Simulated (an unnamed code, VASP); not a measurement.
# KGe at 2 levels of theory: results, times and hardware

The system is a crystal of composition KGe. A relaxation of cell and atoms at the r²SCAN level (2 atoms, 10×10×10 k mesh) finished in 33 s in the unnamed code, on 1 thread of an Arm Neoverse V1.

Starting cell: 2 atoms, space group Pm-3m, edges of 3.968 Å, angles of 90°, 31.23 Å³ per atom. Relaxation of cell and atoms, run with the unnamed code. Settings: plane waves to 500 eV with PAW; a 10×10×10 k mesh; no spin polarisation. r²SCAN took 33 s on 1 thread of an Arm Neoverse V1. Result: relaxed volume 29.75 Å³/atom, no gap.

Starting cell: 6 atoms, space group P3_221, edges of 4.379, 4.379 and 10.033 Å, angles of 90°, 90° and 120°, 27.77 Å³ per atom. Relaxation of cell and atoms, run with VASP 6.6.1. Settings: plane waves to 500 eV with PAW (Ge_d, K_sv); a 6×6×2 k mesh; no spin polarisation; PBE. Result: relaxed volume 31.14 Å³/atom, no gap.

The r²SCAN run was launched with `dft run input.yaml --threads 1 --pin off --max-ram 2560MiB --backend cpu --events-out ev --progress --plain --runs-dir out`.

Times are wall-clock times, each measured once on a shared host, where other jobs can slow it. The unnamed code was a development build of December 2026, and later builds may differ in speed. Results belong to these settings; their convergence is not shown here.
